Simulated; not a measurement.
# AlBH4O2ClF at 2 levels of theory: results, times and hardware

AlBH4O2ClF has 10 atoms, and is taken here as neutral and with spin multiplicity 1. A geometry optimisation at the PBE0/6-31G* level (106 basis functions) finished in 34 s, on 2 threads of an Intel Xeon 6975P-C (Granite Rapids). Every run below took under five minutes.

Neighbour distances at the start include: B–Cl 1.74 Å, Al–O 1.74 Å, B–F 1.36 Å, B–O 1.37 Å. No bond of normal length joins BHOClF and AlH3O, which come within 2.22 Å. Geometry optimisation, run with an electronic-structure code. Settings: 6-31G* (106 functions). PBE0 took 34 s on 2 threads of an Intel Xeon 6975P-C (Granite Rapids). Result: energy −979.80679 hartree, dipole 2.36 D.

Neighbour distances at the start include: B–Cl 1.78 Å, Al–O 1.76 Å, B–F 1.36 Å, B–O 1.39 Å. No bond of normal length joins BHOClF and AlH3O, which come within 2.22 Å. Geometry optimisation, run with an electronic-structure code. Settings: def2-SVP (112 functions). PBE took 88 s on 2 threads of an Arm Neoverse N1. Result: energy −979.34964 hartree, dipole 2.24 D.

The PBE0/6-31G* run was launched with `dft run input.yaml --threads 2 --pin off --max-ram 3072MiB --backend cpu --events-out ev --progress --plain --runs-dir out`.

Each time is the wall time of a single run on a host shared with other jobs, which makes it rough. The times of the program are those of a development build of December 2026. Unless noted, its times include a search for a lower state from other starts. The results hold for the settings shown, and need not be converged.
